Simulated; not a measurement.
GeH2Se2F2: results and run times by method

GeH2Se2F2 (SMILES [F][Ge]([F])([SeH])[SeH]) has 7 atoms, and is taken here as neutral and with spin multiplicity 1. A run at the CCSD(T)/def2-TZVPP level (234 basis functions) needed 1.9 min, on 4 threads of an AMD EPYC 9R45 (Zen 5). Every run below took under five minutes.

Neighbour distances: Ge–Se 2.32 Å, Ge–F 1.72 to 1.73 Å, Se–H 1.47 Å. Single points, computed with an electronic-structure code. Each one ran with 4 threads of an AMD EPYC 9R45 (Zen 5).

Method     Basis                       Energy (hartree)  Correlation energy (hartree)  HOMO–LUMO gap (eV)  Dipole (D)  Wall time  Notes
LDA        def2-TZVPP (234 functions)  −7069.96868       –                             3.97                –           0.65 s
revPBE-D4  def2-TZVPP (234 functions)  −7080.62258       –                             4.16                –           0.95 s
B97M-V     def2-TZVPP (234 functions)  −7079.89719       –                             4.83                –           3.8 s
r²SCAN-D4  def2-TZVPP (234 functions)  −7081.12858       –                             4.62                2.36        2.0 s      also forces
BHLYP-D4   def2-TZVPP (234 functions)  −7081.12601       –                             8.19                –           1.8 s
HSE06-D4   def2-TZVPP (234 functions)  −7080.22112       –                             5.44                –           1.9 s
PBE0-D4    def2-TZVPP (234 functions)  −7080.22234       –                             6.21                –           1.8 s
B2PLYP     def2-TZVPP (234 functions)  −7080.00703       –                             –                   –           2.8 s      29 frozen orbitals
MP2        def2-QZVPP (441 functions)  −7077.68871       −2.20889                      –                   –           11 s       29 frozen orbitals
RPA@PBE    def2-TZVPP (234 functions)  −7077.16351       −1.92721                      –                   –           2.1 s      29 frozen orbitals
CCSD(T)    def2-TZVPP (234 functions)  −7076.67590       −1.34243                      –                   –           1.9 min    29 frozen orbitals

With matching settings and hardware, B2PLYP/def2-TZVPP took about 0.73 times as long as B97M-V/def2-TZVPP, RPA@PBE/def2-TZVPP about 0.56 times and CCSD(T)/def2-TZVPP about 29 times. A ratio under one can come from fewer iterations or a quieter host. No ratio to B97M-V/def2-TZVPP is drawn for MP2/def2-QZVPP, since the runs differ in settings.

The CCSD(T)/def2-TZVPP run was launched with:
    dft run in.yaml --threads 4 --pin off --events-out ev --progress --plain --max-ram 11315MiB

Times are wall-clock times, each measured once on a shared host, where other jobs can slow it. The times of the program are those of a development build of December 2026. Unless noted, its times include a search for a lower state from other starts. The results hold for the settings shown, and need not be converged.
